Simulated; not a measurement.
# How long does HSE06 take for Ga4PN3?

The system is a crystal of composition Ga4PN3. A run at the HSE06 level (8 atoms, 4×4×4 k mesh) took 3.0 min, on 4 threads of an Arm Neoverse N1. Every run below took under five minutes.

Cell: 8 atoms, space group I-42m, edges of 5.774 Å, angles of 131.3°, 131.3° and 71.3°, 13.29 Å³ per atom. Single points with forces, stress and bands on a path, run with an electronic-structure code. Settings: no spin polarisation. Hardware for each run: 4 threads of an Arm Neoverse N1.

| Method | Basis | k mesh | Gap (eV) | Pressure (GPa) | Largest force (eV/Å) | Wall time | Notes |
| --- | --- | --- | --- | --- | --- | --- | --- |
| PBE | PAW, 420 eV | 8×8×8 | 0.76 | 4.8 | 0.021 | 26 s |  |
| r²SCAN | PAW, 500 eV | 8×8×8 | 1.12 | 0.0 | 0.001 | 33 s |  |
| HSE06 | PAW, 420 eV | 4×4×4 | 1.74 | 0.1 | 0.071 | 3.0 min |  |
| PBE0 | PAW, 420 eV | 4×4×4 | 2.41 | −0.1 | 0.059 | 3.1 min | also fields on a grid |

No ratio to PBE is drawn for r²SCAN, HSE06 or PBE0, since the runs differ in settings.

Starting cell: 8 atoms, space group I-42m, edges of 5.836 Å, angles of 131.3°, 131.3° and 71.3°, 13.73 Å³ per atom. Relaxation of cell and atoms, run with an electronic-structure code. Further output: fields on a grid. Settings: plane waves to 500 eV with PAW; an 8×8×8 k mesh; no spin polarisation. r²SCAN took 2.3 min on 4 threads of an Arm Neoverse N1. Result: relaxed volume 13.29 Å³/atom, gap 1.12 eV.

The HSE06 run was launched with `dft run input.yaml --threads 4 --pin off --max-ram 6451MiB --backend cpu --events-out ev --progress --plain --runs-dir out`.

Times are wall-clock times, each measured once on a host shared with other jobs, which makes it rough. The times of the program are those of a development build of December 2026. Gaps are read on the k mesh, which can miss the band edges. Results belong to these settings; their convergence is not shown here.
